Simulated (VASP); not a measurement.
# K2ZrB2O5: results and run times by method

The system is a supercell of composition K2ZrB2O5. A run at the r²SCAN level (10 atoms, 4×4×3 shifted k mesh) took 7.3 min in VASP, with 1 MPI rank on an Intel Xeon Platinum 8488C (Sapphire Rapids).

Cell: 10 atoms, edges of 5.289, 5.291 and 6.603 Å, angles of 113.8°, 113.9° and 60.1°, 14.16 Å³ per atom. Single point with forces and stress, run with VASP 6.6.1. Settings: plane waves to 580 eV with PAW (B, K_sv, O, Zr_sv); a 4×4×3 shifted k mesh; no spin polarisation. r²SCAN took 7.3 min with 1 MPI rank on an Intel Xeon Platinum 8488C (Sapphire Rapids). Result: gap 1.92 eV, pressure 0.4 GPa, largest force 4.598 eV/Å.

The forces show that the atoms are well away from equilibrium. The time of r²SCAN includes a first step with PBE, which took 2.1 min.

Another structure of this composition: 10 atoms, edges of 5.299, 5.084 and 6.591 Å, angles of 113.4°, 115.8° and 60.2°, 13.49 Å³ per atom. Single point with forces and stress, computed with VASP 6.6.1. Settings: plane waves to 520 eV with PAW (B, K_sv, O, Zr_sv); a 4×4×3 k mesh; no spin polarisation. PBE took 10 min with 1 MPI rank on an Intel Xeon 6975P-C (Granite Rapids). Result: gap 1.39 eV, pressure 6.5 GPa, largest force 3.183 eV/Å.

The forces show that the atoms are well away from equilibrium. A busy host probably lengthened the run of PBE.

Each step of the r²SCAN run was launched with `mpirun -np 1 vasp_std > vasp.out`.

Each time is the wall time of a single run on a shared host, where other jobs can slow it. Gaps lie between the cell's highest filled and lowest empty level on the k mesh. The results hold for the settings shown, and need not be converged.
